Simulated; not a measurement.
# What PBEsol and r²SCAN cost for Ba3TiO5

The system is a crystal of composition Ba3TiO5. A relaxation of the atoms at the r²SCAN level (18 atoms, 6×6×6 k mesh) finished in 3.6 min, on 4 threads of an Arm Neoverse V1.

Starting cell: 18 atoms, space group I4/mcm, edges of 7.918 Å, angles of 124.7°, 124.7° and 82.1°, 17.94 Å³ per atom. Relaxations of the atoms, computed with an electronic-structure code. Settings: a 6×6×6 k mesh; no spin polarisation.

| Method | Basis | Gap (eV) | Wall time | Hardware |
| --- | --- | --- | --- | --- |
| PBEsol | PAW, 420 eV | 2.80 | 78 s | 4 threads, virtual AMD Turin (Zen 5) |
| r²SCAN | PAW, 500 eV | 3.20 | 3.6 min | 4 threads, Arm Neoverse V1 |

No cost ratio is given, since the runs differ in hardware and settings.

The r²SCAN run was launched with `dft run input.yaml --threads 4 --pin off --max-ram 10240MiB --backend cpu --events-out ev --progress --plain --runs-dir out`.

Each time is the wall time of a single run on a host shared with other jobs, which makes it rough. The times of the program are those of a development build of December 2026. Gaps are read on the k mesh, which can miss the band edges. Results belong to these settings; their convergence is not shown here.
